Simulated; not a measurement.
What HF and r²SCAN cost for C4H5NOSe

C4H5NOSe (SMILES COc1cnc[se]1) has 12 atoms, and is taken here as neutral and with spin multiplicity 1. A run at the r²SCAN-D4/def2-SVP level (141 basis functions) took 2.2 s, on 4 threads of an Arm Neoverse V1.

Neighbour distances include: C–Se 1.89 to 1.90 Å, C–O 1.34 to 1.40 Å, C–N 1.27 to 1.35 Å, C–C 1.37 Å. Single points, computed with an electronic-structure code. Each run used 4 threads of an Arm Neoverse V1.

Method     Basis                     Energy (hartree)  Wall time  Notes
r²SCAN-D4  def2-SVP (141 functions)  −2686.25750       2.2 s      no search from other starts
HF         STO-3G (53 functions)     −2653.62665       0.28 s

No ratio is drawn from the two times, since the runs differ in settings.

The r²SCAN-D4/def2-SVP run was launched with:
    dft run input.yaml --threads 4 --pin off --max-ram 7830MiB --events-out events.jsonl --progress --plain --runs-dir runs

Times are wall-clock times, each measured once on a host shared with other jobs, which makes it rough. The program was a development build of December 2026, and later builds may differ in speed. Unless noted, its times include a search for a lower state from other starts. The results hold for the settings shown, and need not be converged.
